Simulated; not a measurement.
# Timings for Li8S3O: PBEsol and HSE06

The system is a periodic cell of composition Li8S3O. A run at the HSE06 level (96 atoms, 1×1×1 k mesh) finished in 3.8 min, on 7 threads of an Arm Neoverse V2.

Cell: 96 atoms, space group P1, edges of 10.885 Å, angles of 90°, 13.43 Å³ per atom. Single point with forces, populations and analysis of states, computed with an electronic-structure code. Settings: plane waves to 420 eV with PAW; a 1×1×1 k mesh; no spin polarisation. HSE06 took 3.8 min on 7 threads of an Arm Neoverse V2. Result: gap 4.34 eV, largest force 0.076 eV/Å.

Starting cell: 96 atoms, space group P1, edges of 10.775 Å, angles of 90°, 13.03 Å³ per atom. Relaxation of the atoms and part of the cell, computed with an electronic-structure code. Further output: populations. Settings: plane waves to 420 eV with PAW; a 1×1×1 shifted k mesh; no spin polarisation; symmetry off. PBEsol took 3.3 min on 7 threads of an Arm Neoverse V2. Result: relaxed volume 13.43 Å³/atom, gap 3.67 eV.

The HSE06 run was launched with `dft run in.yaml --threads 7 --pin off --max-ram 13300MiB --runs-dir r --events-out ev --progress --plain`.

Each time is the wall time of a single run on a shared host, where other jobs can slow it. The program was a development build of December 2026, and later builds may differ in speed. Gaps are read on the k mesh, which can miss the band edges. The results hold for the settings shown, and need not be converged.
